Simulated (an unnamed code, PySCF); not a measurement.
ZrIF3 at 15 levels of theory: results, times and hardware

ZrIF3 (SMILES [F][Zr]([F])([F])[I]) has 5 atoms, and is taken here as neutral and with spin multiplicity 1. A run at the CCSD(T)/def2-TZVPP level (199 basis functions) took 3.6 min in the unnamed code, on 4 threads of an Arm Neoverse V1.

Neighbour distances: Zr–I 2.71 Å, Zr–F 1.88 Å. Single points, run with the unnamed code. Settings: core potential. Hardware for each run: 4 threads of an Arm Neoverse V1.

Method     Basis                       Energy (hartree)  Correlation energy (hartree)  HOMO–LUMO gap (eV)  Dipole (D)  Wall time  Notes
LDA        def2-TZVPP (199 functions)  −642.35448        –                             4.37                –           1.1 s
BLYP-D4    def2-TZVPP (199 functions)  −644.68394        –                             4.37                –           2.0 s
B97M-V     def2-TZVPP (199 functions)  −644.65485        –                             4.94                –           8.5 s
r²SCAN-D4  def2-TZVPP (199 functions)  −644.79407        –                             4.90                0.03        4.7 s      also forces
HSE06-D4   def2-TZVPP (199 functions)  −644.47059        –                             5.62                –           2.9 s
LC-ωPBE    def2-TZVPP (199 functions)  −644.65564        –                             11.21               –           2.3 s
PBE0-D4    def2-TZVPP (199 functions)  −644.48517        –                             6.39                –           2.4 s
B2PLYP     def2-TZVPP (199 functions)  −644.36572        –                             –                   –           5.5 s      7 frozen orbitals
MP2        def2-QZVPP (334 functions)  −643.89129        −1.88590                      –                   –           10 s       7 frozen orbitals
RPA@PBE    def2-TZVPP (199 functions)  −644.12001        −2.22498                      –                   –           5.5 s      7 frozen orbitals
CCSD(T)    def2-TZVPP (199 functions)  −643.58562        −1.60026                      –                   –           3.6 min    7 frozen orbitals

With matching settings and hardware, B2PLYP/def2-TZVPP took about 5.0 times as long as LDA/def2-TZVPP, RPA@PBE/def2-TZVPP about 5.0 times and CCSD(T)/def2-TZVPP about 200 times. No ratio to LDA/def2-TZVPP is drawn for r²SCAN-D4/def2-TZVPP or MP2/def2-QZVPP, since the runs differ in settings.

Neighbour distances: Zr–I 2.71 Å, Zr–F 1.88 Å. Single points with forces, computed with PySCF 2.14.0. Each one ran with 1 thread of an Intel Xeon at 2.5 GHz (Skylake/Cascade Lake).

Method  Basis                      Energy (hartree)  Correlation energy (hartree)  HOMO–LUMO gap (eV)  Dipole (D)  Notes
PBE     3-21G (94 functions)       −10711.11266      –                             4.05                1.01
r²SCAN  def2-SVPD (138 functions)  −644.41547        –                             4.80                0.14        core potential
HF      def2-SVP (99 functions)    −641.57976        –                             12.33               0.03        core potential
PBE0    def2-SVP (99 functions)    −644.08912        –                             6.38                0.05        core potential
MP2     def2-SVPD (138 functions)  −642.58101        −0.97879                      –                   –           7 frozen orbitals; core potential

The CCSD(T)/def2-TZVPP run was launched with:
    dft run in.yaml --threads 4 --pin off --events-out ev --progress --plain --max-ram 10444MiB

Each time is the wall time of a single run on a shared host, where other jobs can slow it. The unnamed code was a development build of December 2026, and later builds may differ in speed. Unless noted, its times include a search for a lower state from other starts. The results hold for the settings shown, and need not be converged.
